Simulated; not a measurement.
# What PBE and CCSD(T) cost for C2H9BSSi

C2H9BSSi (SMILES CB(S)C[SiH3]) has 14 atoms, and is taken here as neutral and with spin multiplicity 1. A run at the CCSD(T)/def2-TZVPP level (303 basis functions) finished in 15 min, on 4 threads of an Arm Neoverse V1.

Neighbour distances include: B–S 1.80 Å, Si–C 1.88 Å, B–C 1.56 to 1.57 Å, S–H 1.34 Å. Single points, run with an electronic-structure code. Each run used 4 threads of an Arm Neoverse V1.

| Method | Basis | Energy (hartree) | Correlation energy (hartree) | HOMO–LUMO gap (eV) | Dipole (D) | Wall time | Notes |
| --- | --- | --- | --- | --- | --- | --- | --- |
| PBE-D4 | def2-TZVPP (303 functions) | −793.79247 | – | 5.10 | 1.20 | 4.0 s | also forces |
| r²SCAN-D4 | def2-TZVPP (303 functions) | −794.15107 | – | 5.67 | 1.28 | 7.5 s | also forces |
| B3LYP-D4 | def2-TZVPP (303 functions) | −794.34277 | – | 6.78 | 1.21 | 8.5 s | also forces |
| PBE0-D4 | def2-TZVPP (303 functions) | −793.88098 | – | 7.19 | – | 5.5 s |  |
| ωB97X-V | def2-TZVPP (303 functions) | −794.13938 | – | 11.68 | – | 12 s |  |
| B2PLYP | def2-TZVPP (303 functions) | −793.91326 | – | – | – | 8.5 s | 13 frozen orbitals |
| MP2 | def2-QZVPP (581 functions) | −793.07624 | −0.81559 | – | – | 37 s | 13 frozen orbitals |
| CCSD(T) | def2-TZVPP (303 functions) | −793.10201 | −0.86635 | – | – | 15 min | 13 frozen orbitals |

On like hardware and at like settings, r²SCAN-D4/def2-TZVPP took about 1.9 times as long as PBE-D4/def2-TZVPP, and B3LYP-D4/def2-TZVPP about 2.1 times. No ratio to PBE-D4/def2-TZVPP is drawn for the other higher levels, since the runs differ in settings.

The CCSD(T)/def2-TZVPP run was launched with `dft run in.yaml --threads 4 --pin off --events-out ev --progress --plain --max-ram 10444MiB`.

Times are wall-clock times, each measured once on a shared host, where other jobs can slow it. The program was a development build of December 2026, and later builds may differ in speed. Unless noted, its times include a search for a lower state from other starts. Results belong to these settings; their convergence is not shown here.
